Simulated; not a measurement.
# Timings for C2H10AlGeN: r²SCAN, CCSD(T) and more

C2H10AlGeN (SMILES [CH3][Al]([NH2])[CH2][GeH3]) has 15 atoms, and is taken here as neutral and with spin multiplicity 1. A run at the CCSD(T)/def2-SVP level (142 basis functions) took 48 s, on 2 threads of an Arm Neoverse V1. Every run below took under a minute.

Neighbour distances include: Ge–C 1.97 Å, Al–N 1.78 Å, Al–C 1.96 Å, Ge–H 1.55 Å. Single points, computed with an electronic-structure code. Hardware for each run: 2 threads of an Arm Neoverse V1.

| Method | Basis | Energy (hartree) | Correlation energy (hartree) | HOMO–LUMO gap (eV) | Dipole (D) | Wall time | Notes |
| --- | --- | --- | --- | --- | --- | --- | --- |
| PBE0 | def2-SVPD (202 functions) | −2455.49534 | – | 7.09 | 1.29 | 12 s | also forces |
| MP2 | def2-TZVPP (323 functions) | −2454.32537 | −0.91971 | – | – | 15 s | 17 frozen orbitals |
| CCSD(T) | def2-SVP (142 functions) | −2453.74510 | −0.84442 | – | – | 48 s | 17 frozen orbitals |

No ratio to PBE0/def2-SVPD is drawn for MP2/def2-TZVPP or CCSD(T)/def2-SVP, since the runs differ in settings.

Another geometry was used too. Neighbour distances include: Ge–C 1.96 Å, Al–N 1.78 Å, Al–C 1.99 to 2.00 Å, Ge–H 1.50 to 1.51 Å. Single point, run with an electronic-structure code. Settings: def2-SVP (142 functions); no search from other starts. r²SCAN-D4 took 3.6 s on 2 threads of an Arm Neoverse V1. Result: energy −2455.90499 hartree, HOMO–LUMO gap 5.67 eV.

The CCSD(T)/def2-SVP run was launched with `dft run input.yaml --threads 2 --pin off --max-ram 5220MiB --events-out events.jsonl --progress --plain --runs-dir runs`.

Times are wall-clock times, each measured once on a host shared with other jobs, which makes it rough. The program was a development build of December 2026, and later builds may differ in speed. Unless noted, its times include a search for a lower state from other starts. Results belong to these settings; their convergence is not shown here.
